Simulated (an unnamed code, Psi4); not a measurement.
# CH8GeSi at 13 levels of theory: results, times and hardware

CH8GeSi (SMILES C[SiH2][GeH3]) has 11 atoms, and is taken here as neutral and with spin multiplicity 1. A run at the CCSD(T)/def2-TZVPP level (233 basis functions) finished in 69 s in the unnamed code, on 4 threads of an Arm Neoverse V2.

Neighbour distances include: Ge–Si 2.38 Å, Si–C 1.88 Å, Ge–H 1.54 Å, Si–H 1.49 Å. Single points, run with the unnamed code. Each one ran with 4 threads of an Arm Neoverse V2.

| Method | Basis | Energy (hartree) | Correlation energy (hartree) | HOMO–LUMO gap (eV) | Dipole (D) | Wall time | Notes |
| --- | --- | --- | --- | --- | --- | --- | --- |
| BLYP-D4 | def2-TZVPP (233 functions) | −2409.46734 | – | 6.33 | – | 1.3 s |  |
| revPBE-D4 | def2-TZVPP (233 functions) | −2409.22671 | – | 6.40 | – | 1.4 s |  |
| B97M-V | def2-TZVPP (233 functions) | −2408.98350 | – | 6.80 | – | 6.5 s |  |
| r²SCAN-D4 | def2-TZVPP (233 functions) | −2409.37795 | – | 6.97 | 1.06 | 3.4 s | also forces |
| CAM-B3LYP-D4 | def2-TZVPP (233 functions) | −2409.54546 | – | 10.44 | – | 2.4 s |  |
| HSE06-D4 | def2-TZVPP (233 functions) | −2408.99697 | – | 7.48 | – | 2.2 s |  |
| PBE0-D4 | def2-TZVPP (233 functions) | −2409.00708 | – | 8.24 | – | 1.9 s |  |
| PBE-QIDH | def2-TZVPP (233 functions) | −2408.58399 | – | – | – | 3.5 s | 15 frozen orbitals |
| MP2 | def2-QZVPP (456 functions) | −2407.76947 | −0.86222 | – | – | 14 s | 15 frozen orbitals |
| RPA@PBE | def2-TZVPP (233 functions) | −2407.81898 | −1.01925 | – | – | 3.1 s | 15 frozen orbitals |
| CCSD(T) | def2-TZVPP (233 functions) | −2407.50181 | −0.64778 | – | – | 69 s | 15 frozen orbitals |

With matching settings and hardware, PBE-QIDH/def2-TZVPP took about 2.7 times as long as BLYP-D4/def2-TZVPP, RPA@PBE/def2-TZVPP about 2.4 times and CCSD(T)/def2-TZVPP about 53 times. No ratio to BLYP-D4/def2-TZVPP is drawn for r²SCAN-D4/def2-TZVPP or MP2/def2-QZVPP, since the runs differ in settings.

Another geometry was used too. Neighbour distances include: Ge–Si 2.38 Å, Si–C 1.87 Å, Ge–H 1.54 Å, Si–H 1.49 Å. Single points, computed with Psi4 1.11. Settings: density fitting. Hardware for each run: 2 threads of an AMD EPYC 7R43 (Zen 3).

| Method | Basis | Energy (hartree) | Correlation energy (hartree) | HOMO–LUMO gap (eV) | Dipole (D) | Notes |
| --- | --- | --- | --- | --- | --- | --- |
| PBE-D4 | def2-TZVPP (233 functions) | −2408.90863 | – | 6.35 | 1.04 |  |
| r²SCAN-D4 | def2-TZVPP (233 functions) | −2409.37785 | – | 6.97 | 1.06 |  |
| B3LYP-D4 | def2-TZVPP (233 functions) | −2409.53158 | – | 7.83 | 1.03 |  |
| MP2 | def2-QZVPP (456 functions) | −2407.76917 | −0.86198 | – | – | 15 frozen orbitals; density fitting for correlation |
| CCSD(T) | def2-TZVPP (233 functions) | −2407.50219 | −0.64821 | – | – | 15 frozen orbitals; density fitting for correlation |

No ratio to PBE-D4/def2-TZVPP is drawn for the higher levels, since the runs differ in settings.

The CCSD(T)/def2-TZVPP (unnamed code) run was launched with `dft run in.yaml --threads 4 --pin off --events-out ev --progress --plain --max-ram 10444MiB`.

Each time is the wall time of a single run on a host shared with other jobs, which makes it rough. The unnamed code was a development build of December 2026, and later builds may differ in speed. Unless noted, its times include a search for a lower state from other starts. Results belong to these settings; their convergence is not shown here.
